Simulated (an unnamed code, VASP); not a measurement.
What PBE and B3LYP cost for W

The system is a crystal of composition W. A relaxation of cell and atoms at the B3LYP level (1 atom, 6×6×6 k mesh) needed 47 s in the unnamed code, on one NVIDIA H100 GPU and 2 threads of an AMD EPYC 7R13 (Zen 3).

Starting cell: 1 atom, space group Fm-3m, edges of 2.871 Å, angles of 60°, 16.73 Å³ per atom. Relaxations of cell and atoms, run with the unnamed code. Settings: no spin polarisation.

Method  Basis        k mesh    Relaxed volume (Å³/atom)  Gap (eV)  Wall time  Hardware                                              Notes
BLYP    PAW, 420 eV  11×11×11  17.03                     none      2.7 s      2 threads, Arm Neoverse V1
PBE     PAW, 420 eV  11×11×11  16.45                     none      2.6 s      2 threads, Arm Neoverse V1
r²SCAN  PAW, 500 eV  11×11×11  16.18                     none      7.9 s      2 threads, Arm Neoverse V1
HF      PAW, 420 eV  6×6×6     16.66                     none      22 s       2 threads, Arm Neoverse V1
B3LYP   PAW, 420 eV  6×6×6     16.74                     none      47 s       1 × NVIDIA H100 + 2 threads, AMD EPYC 7R13 (Zen 3)    also fields on a grid
HSE06   PAW, 420 eV  6×6×6     16.24                     none      44 s       1 × NVIDIA H100 + 2 threads, AMD EPYC 7R13 (Zen 3)
PBE0    PAW, 420 eV  6×6×6     16.24                     none      34 s       2 threads, Intel Xeon Platinum 8259CL (Cascade Lake)

No ratio to PBE is drawn for the higher levels, since the runs differ in hardware or settings.

The cell is the same as at the start above. Single points, computed with VASP 6.6.1. Settings: plane waves to 520 eV with PAW (W_sv); no spin polarisation.

Method  k mesh    Gap (eV)  Pressure (GPa)
PBE     14×14×14  none      −4.0
r²SCAN  14×14×14  none      −7.7
PBE0    6×6×6     none      −9.7

Each step of the PBE0 (VASP) run was launched with:
    mpirun -np 1 vasp_std > vasp.out

Each time is the wall time of a single run on a shared host, where other jobs can slow it. Other jobs may have used the GPU too. The unnamed code was a development build of December 2026, and later builds may differ in speed. Results belong to these settings; their convergence is not shown here.
